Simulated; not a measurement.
# Ge2H at 9 levels of theory: results, times and hardware

Ge2H has 3 atoms, and is taken here with a charge of −1 and with spin multiplicity 3, which need not be its ground state. A run at the CCSD(T)/def2-TZVPPD level (125 basis functions) needed 74 s, on 4 threads of an AMD EPYC 7R43 (Zen 3), building on an earlier run. Every run below took under five minutes.

Neighbour distances: Ge–Ge 2.36 Å, Ge–H 1.64 Å. Single points, run with an electronic-structure code. Settings: unrestricted; no search from other starts; started from an earlier run. Each run used 4 threads of an AMD EPYC 7R43 (Zen 3).

| Method | Basis | Energy (hartree) | Correlation energy (hartree) | Wall time | Notes |
| --- | --- | --- | --- | --- | --- |
| LDA | def2-TZVPD (117 functions) | −4148.26225 | – | 2.1 s |  |
| PBE-D4 | def2-TZVPD (117 functions) | −4153.96046 | – | 5.5 s |  |
| r²SCAN-D4 | def2-TZVPD (117 functions) | −4154.56636 | – | 13 s |  |
| B3LYP-D4 | def2-TZVPD (117 functions) | −4154.68473 | – | 8.0 s |  |
| LC-ωPBE | def2-TZVPD (117 functions) | −4154.01349 | – | 7.5 s |  |
| ωB97X-V | def2-TZVPD (117 functions) | −4154.18440 | – | 16 s |  |
| MP2 | def2-TZVPD (117 functions) | −4151.73624 | −0.44654 | 3.8 s | 18 frozen orbitals |
| RPA@PBE | def2-TZVPD (117 functions) | −4151.95911 | −0.72410 | 4.1 s | 18 frozen orbitals |
| CCSD(T) | def2-TZVPPD (125 functions) | −4151.77744 | −0.48762 | 74 s | 18 frozen orbitals |

No ratio to PBE-D4/def2-TZVPD is drawn for the higher levels, because of different settings or a start from an earlier run. The highest filled level lies above zero in at least one run, where the extra charge is then held only by the finite basis. ⟨S²⟩ of the unrestricted determinant reaches 2.26, against 2.00 for a pure spin state.

The CCSD(T)/def2-TZVPPD run was launched with `dft run in.yaml --threads 4 --pin off --events-out ev --progress --plain --max-ram 3916MiB`.

Times are wall-clock times, each measured once on a host shared with other jobs, which makes it rough. The program was a development build of December 2026, and later builds may differ in speed. Results belong to these settings; their convergence is not shown here.
